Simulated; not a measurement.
The cost of calculations on GeSiNH6Cl

GeSiNH6Cl has 10 atoms, and is taken here as neutral and with spin multiplicity 1. A run at the r²SCAN-D4/def2-SVP level (112 basis functions) took 1.1 s, on 2 threads of an Intel Xeon 6975P-C (Granite Rapids). Every run below took under ten seconds.

Neighbour distances include: Ge–N 1.85 Å, Si–Cl 2.02 Å, Si–N 1.73 Å, Ge–H 1.66 Å. No bond of normal length joins GeSiNH4Cl, H and H, which come within 0.80 Å. Single points, computed with an electronic-structure code. Each one ran with 2 threads of an Intel Xeon 6975P-C (Granite Rapids).

Method     Basis                     Energy (hartree)  HOMO–LUMO gap (eV)  Wall time  Notes
r²SCAN-D4  def2-SVP (112 functions)  −2884.44709       3.22                1.1 s      no search from other starts
HF         STO-3G (47 functions)     −2849.16323       –                   0.18 s

No ratio is drawn from the two times, since the runs differ in settings.

The r²SCAN-D4/def2-SVP run was launched with:
    dft run input.yaml --threads 2 --pin off --max-ram 4350MiB --events-out events.jsonl --progress --plain --runs-dir runs

Times are wall-clock times, each measured once on a shared host, where other jobs can slow it. The program was a development build of December 2026, and later builds may differ in speed. Unless noted, its times include a search for a lower state from other starts. The results hold for the settings shown, and need not be converged.
